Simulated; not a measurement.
Timings for C4H7BO: r²SCAN, CCSD(T) and more

C4H7BO (SMILES BC=CC(=C)O) has 13 atoms, and is taken here as neutral and with spin multiplicity 1. A run at the CCSD(T)/def2-SVP level (119 basis functions) took 43 s, on 2 threads of an Intel Xeon at 2.5 GHz (Skylake/Cascade Lake).

Neighbour distances include: C–O 1.36 Å, C–C 1.36 to 1.46 Å, B–C 1.54 Å, O–H 0.98 Å. Single points, computed with an electronic-structure code. Each run used 2 threads of an Intel Xeon at 2.5 GHz (Skylake/Cascade Lake).

Method   Basis                       Energy (hartree)  Correlation energy (hartree)  Wall time  Notes
MP2      def2-TZVPP (284 functions)  −256.11665        −0.97914                      31 s       6 frozen orbitals
CCSD(T)  def2-SVP (119 functions)    −255.72910        −0.88190                      43 s       6 frozen orbitals

No ratio is drawn from the two times, since the runs differ in settings.

Another geometry was used too. Neighbour distances include: C–O 1.36 Å, C–C 1.34 to 1.45 Å, B–C 1.54 Å, O–H 0.96 Å. Single point, run with an electronic-structure code. Settings: def2-SVP (119 functions); no search from other starts. r²SCAN-D4 took 8.8 s on 2 threads of an Intel Xeon at 2.5 GHz (Skylake/Cascade Lake). Result: energy −256.30594 hartree, HOMO–LUMO gap 3.13 eV.

The CCSD(T)/def2-SVP run was launched with:
    dft run input.yaml --threads 2 --pin off --max-ram 5220MiB --events-out events.jsonl --progress --plain --runs-dir runs

Each time is the wall time of a single run on a host shared with other jobs, which makes it rough. The program was a development build of December 2026, and later builds may differ in speed. Unless noted, its times include a search for a lower state from other starts. Results belong to these settings; their convergence is not shown here.
